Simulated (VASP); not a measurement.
# Timings for Cs2: PBE and r²SCAN

The system is a slab of composition Cs2. A run at the r²SCAN level (2 atoms, 6×6×1 k mesh) finished in 9.3 min in VASP, with 1 MPI rank on an AMD EPYC 9R14 (Zen 4). Every run below took under ten minutes.

Starting cell: 2 atoms, edges of 5.497, 8.906 and 21.587 Å, angles of 90°. Relaxation of the atoms, computed with VASP 6.6.1. Settings: plane waves to 520 eV with PAW (Cs_sv); a 6×4×1 k mesh; no spin polarisation. PBE took 4.9 min with 4 MPI ranks on an Intel Xeon 6975P-C (Granite Rapids). Result: no gap.

Another structure of this composition: 2 atoms, edges of 5.434, 5.434 and 21.437 Å, angles of 90°, 90° and 109.5°. Single point with forces, stress and fields on a grid, computed with VASP 6.6.1. Settings: plane waves to 440 eV with PAW (Cs_sv); a 6×6×1 k mesh; no spin polarisation. r²SCAN took 9.3 min with 1 MPI rank on an AMD EPYC 9R14 (Zen 4). Result: no gap, largest force 0.014 eV/Å.

The time of r²SCAN includes a first step with PBE, which took 82 s.

Each step of the r²SCAN run was launched with `mpirun -np 1 vasp_std > vasp.out`.

Times are wall-clock times, each measured once on a host shared with other jobs, which makes it rough. Results belong to these settings; their convergence is not shown here.
